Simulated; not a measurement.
# In3Bi2As: results and run times by method

The system is a crystal of composition In3Bi2As. A run at the r²SCAN level (6 atoms, 8×8×8 k mesh) finished in 2.0 min, on 2 threads of an Arm Neoverse V2.

Cell: 6 atoms, space group Imm2, edges of 8.010 Å, angles of 146.4°, 59.9° and 132°, 34.89 Å³ per atom. Single points with forces and stress, run with an electronic-structure code. Settings: no spin polarisation.
- PBE (plane waves to 420 eV with PAW; 8×8×8 mesh; also bands on a path): 57 s on 2 threads of an Arm Neoverse V2; no gap, pressure 1.6 GPa, largest force 0.040 eV/Å
- PBEsol (plane waves to 420 eV with PAW; 6×6×6 mesh; also fields on a grid): 33 s on 4 threads of an Arm Neoverse N1; no gap, pressure −0.6 GPa, largest force 0.021 eV/Å
- r²SCAN (plane waves to 500 eV with PAW; 8×8×8 mesh; also bands on a path): 2.0 min on 2 threads of an Arm Neoverse V2; gap 0.02 eV, pressure 0.0 GPa, largest force 0.002 eV/Å

No ratio to PBE is drawn for r²SCAN, since the runs differ in settings.

The r²SCAN run was launched with `dft run input.yaml --threads 2 --pin off --max-ram 3686MiB --backend cpu --events-out ev --progress --plain --runs-dir out`.

Times are wall-clock times, each measured once on a shared host, where other jobs can slow it. The times of the program are those of a development build of December 2026. Gaps are read on the k mesh, which can miss the band edges. Results belong to these settings; their convergence is not shown here.
